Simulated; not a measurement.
The cost of calculations on In5As4

In5As4 has 9 atoms, and is taken here as neutral and with spin multiplicity 2. A run at the PBE0-D4/def2-SVP level (258 basis functions) needed 57 s, on 4 threads of an Arm Neoverse V1, building on an earlier run.

Neighbour distances: In–In 2.99 to 3.53 Å, In–As 2.81 to 3.25 Å, As–As 2.50 Å. Single points, computed with an electronic-structure code. Settings: def2-SVP (258 functions); unrestricted; no search from other starts; core potential; started from an earlier run. Each run used 4 threads of an Arm Neoverse V1.

Method     Energy (hartree)  Dipole (D)  Wall time  Notes
PBE-D4     −9892.11000       1.23        25 s       also forces
r²SCAN-D4  −9893.72196       –           51 s
PBE0-D4    −9892.32458       –           57 s

No ratio to PBE-D4 is drawn for r²SCAN-D4 or PBE0-D4, since the runs differ in settings.

The PBE0-D4 run was launched with:
    dft run in.yaml --threads 4 --pin off --events-out ev --progress --plain --max-ram 6963MiB

Times are wall-clock times, each measured once on a host shared with other jobs, which makes it rough. The times of the program are those of a development build of December 2026. The results hold for the settings shown, and need not be converged.
